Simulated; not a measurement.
# Timings for BaCaTi2O6: PBEsol and HSE06

The system is a crystal of composition BaCaTi2O6. A run at the HSE06 level (10 atoms, 4×4×4 k mesh) needed 89 s, on 4 threads of an Intel Xeon 6975P-C (Granite Rapids). Every run below took under five minutes.

Cell: 10 atoms, space group Amm2, edges of 3.832, 5.702 and 5.702 Å, angles of 95.8°, 90° and 90°, 12.40 Å³ per atom. Single points with forces, stress and bands on a path, run with an electronic-structure code. Settings: plane waves to 420 eV with PAW; no spin polarisation.

| Method | k mesh | Gap (eV) | Pressure (GPa) | Largest force (eV/Å) | Wall time | Hardware |
| --- | --- | --- | --- | --- | --- | --- |
| PBEsol | 8×6×6 | 2.10 | 0.0 | 0.002 | 46 s | 4 threads, Intel Xeon at 2.5 GHz (Skylake/Cascade Lake) |
| HSE06 | 4×4×4 | 3.67 | 0.9 | 0.379 | 89 s | 4 threads, Intel Xeon 6975P-C (Granite Rapids) |

No cost ratio is given, since the runs differ in hardware and settings.

The HSE06 run was launched with `dft run input.yaml --threads 4 --pin off --max-ram 10240MiB --backend cpu --events-out ev --progress --plain --runs-dir out`.

Each time is the wall time of a single run on a shared host, where other jobs can slow it. The program was a development build of December 2026, and later builds may differ in speed. Gaps are read on the k mesh, which can miss the band edges. Results belong to these settings; their convergence is not shown here.
